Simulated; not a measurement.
# Mg6N3 at 3 levels of theory: results, times and hardware

Mg6N3 has 9 atoms, and is taken here with a charge of −1 and with spin multiplicity 3, which need not be its ground state. A run at the PBE0-D4/def2-TZVPD level (321 basis functions) took 24 s, on one NVIDIA H100 GPU and 2 threads of an AMD EPYC 7R13 (Zen 3). Every run below took under a minute.

Neighbour distances: Mg–Mg 2.68 to 3.34 Å, Mg–N 1.95 to 2.20 Å. Single points, run with an electronic-structure code. Settings: def2-TZVPD (321 functions); unrestricted; no search from other starts. Each run used one NVIDIA H100 GPU and 2 threads of an AMD EPYC 7R13 (Zen 3).
- PBE-D4 (started from an earlier run): 40 s; energy −1364.00181 hartree
- CAM-B3LYP-D4 (started from an earlier run): 22 s; energy −1364.79619 hartree
- PBE0-D4: 24 s; energy −1364.07432 hartree

No ratio to PBE-D4 is drawn for CAM-B3LYP-D4 or PBE0-D4, because of different settings or a start from an earlier run. The highest filled level lies above zero in at least one run, where the extra charge is then held only by the finite basis. ⟨S²⟩ of the unrestricted determinant reaches 2.26, against 2.00 for a pure spin state.

The PBE0-D4 run was launched with `dft run in.yaml --threads 2 --pin off --events-out ev --progress --plain --max-ram 32768MiB --backend cuda --devices 0, --max-vram 18GiB`.

Each time is the wall time of a single run on a host shared with other jobs, which makes it rough. Other jobs may have used the GPU too. The program was a development build of December 2026, and later builds may differ in speed. Results belong to these settings; their convergence is not shown here.
